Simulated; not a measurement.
# What PBE and B2GP-PLYP cost for C4H9Cl3OTi

C4H9Cl3OTi has 18 atoms, and is taken here with a charge of +1 and with spin multiplicity 2. A run at the B2GP-PLYP/def2-mTZVPP level (259 basis functions) finished in 3.7 min, on 2 threads of an AMD EPYC 7R13 (Zen 3). Every run below took under five minutes.

Neighbour distances include: Ti–Cl 2.20 Å, Ti–O 1.73 Å, C–O 1.45 Å, C–C 1.53 Å. Single points, computed with an electronic-structure code. Settings: unrestricted; no search from other starts.

| Method | Basis | Energy (hartree) | Wall time | Hardware | Notes |
| --- | --- | --- | --- | --- | --- |
| PBE-D4 | def2-TZVP (365 functions) | −2462.13925 | 11 s | 1 × NVIDIA H100 + 2 threads, AMD EPYC 7R13 (Zen 3) | started from an earlier run |
| HSE06-D4 | def2-TZVP (365 functions) | −2462.20406 | 8.5 s | 1 × NVIDIA H100 + 2 threads, AMD EPYC 7R13 (Zen 3) | started from an earlier run |
| PBE0-D4 | def2-TZVP (365 functions) | −2462.24799 | 12 s | 1 × NVIDIA H100 + 2 threads, AMD EPYC 7R13 (Zen 3) |  |
| B2GP-PLYP | def2-mTZVPP (259 functions) | −2462.00593 | 3.7 min | 2 threads, AMD EPYC 7R13 (Zen 3) | 25 frozen orbitals; also forces |

No ratio to PBE-D4/def2-TZVP is drawn for HSE06-D4/def2-TZVP, PBE0-D4/def2-TZVP or B2GP-PLYP/def2-mTZVPP, because of different hardware or settings or a start from an earlier run.

The B2GP-PLYP/def2-mTZVPP run was launched with `dft run in.yaml --threads 2 --pin off --events-out ev --progress --plain --max-ram 32768MiB --backend cpu`.

Each time is the wall time of a single run on a host shared with other jobs, which makes it rough. Other jobs may have used the GPU too. The program was a development build of December 2026, and later builds may differ in speed. The results hold for the settings shown, and need not be converged.
